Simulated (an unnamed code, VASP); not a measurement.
# What r²SCAN cost for Sn2O

The system is a crystal of composition Sn2O. A relaxation of cell and atoms at the r²SCAN level (3 atoms, 12×12×4 k mesh) finished in 2.0 min in the unnamed code, on 1 thread of a virtual AMD Turin (Zen 5).

Starting cell: 3 atoms, space group P-3m1, edges of 2.734, 2.734 and 4.460 Å, angles of 90°, 90° and 120°, 9.63 Å³ per atom. Relaxation of cell and atoms, run with the unnamed code. Settings: plane waves to 500 eV with PAW; a 12×12×4 k mesh; no spin polarisation. r²SCAN took 2.0 min on 1 thread of a virtual AMD Turin (Zen 5). Result: relaxed volume 19.88 Å³/atom, no gap.

Starting cell: 3 atoms, space group P-3m1, edges of 3.220, 3.220 and 6.252 Å, angles of 90°, 90° and 120°, 18.71 Å³ per atom. Relaxation of cell and atoms, run with VASP 6.6.1. Settings: plane waves to 600 eV with PAW (O, Sn_d); an 18×18×8 k mesh; no spin polarisation; PBEsol. Result: relaxed volume 18.83 Å³/atom, no gap.

A busy host probably lengthened the run of PBEsol.

The r²SCAN run was launched with `dft run input.yaml --threads 1 --pin off --max-ram 2560MiB --backend cpu --events-out ev --progress --plain --runs-dir out`.

Each time is the wall time of a single run on a host shared with other jobs, which makes it rough. The unnamed code was a development build of December 2026, and later builds may differ in speed. The results hold for the settings shown, and need not be converged.
